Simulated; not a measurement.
# What HF and ωB97M-V cost for GeSiNH5O

GeSiNH5O (SMILES N[SiH]1[O][GeH2]1) has 9 atoms, and is taken here as neutral and with spin multiplicity 3, which need not be its ground state. A run at the ωB97M-V/def2-SVP level (103 basis functions) needed 8.5 s, on 4 threads of an Intel Xeon Platinum 8175M (Skylake). Every run below took under a minute.

Neighbour distances include: Ge–Si 2.28 Å, Ge–O 1.92 Å, Si–O 1.63 Å, Si–N 1.69 Å. Single point, computed with an electronic-structure code. Settings: def2-SVP (103 functions); unrestricted. ωB97M-V took 8.5 s on 4 threads of an Intel Xeon Platinum 8175M (Skylake). Result: energy −2498.73448 hartree.

Another geometry was used too. Neighbour distances include: Ge–Si 2.02 Å, Ge–O 1.61 Å, Si–O 1.62 Å, Si–N 1.85 Å. No bond of normal length joins GeSiNH4O and H, which come within 1.82 Å. The geometry need not be a minimum. Single point with forces, run with an electronic-structure code. Settings: def2-mTZVPP (136 functions); unrestricted. HF took 16 s on 4 threads of an Intel Xeon Platinum 8175M (Skylake). Result: energy −2496.28469 hartree, dipole 1.37 D.

The ωB97M-V/def2-SVP run was launched with `dft run in.yaml --threads 4 --pin off --events-out ev --progress --plain --max-ram 10444MiB`.

Each time is the wall time of a single run on a host shared with other jobs, which makes it rough. The times of the program are those of a development build of December 2026. Unless noted, its times include a search for a lower state from other starts. Results belong to these settings; their convergence is not shown here.
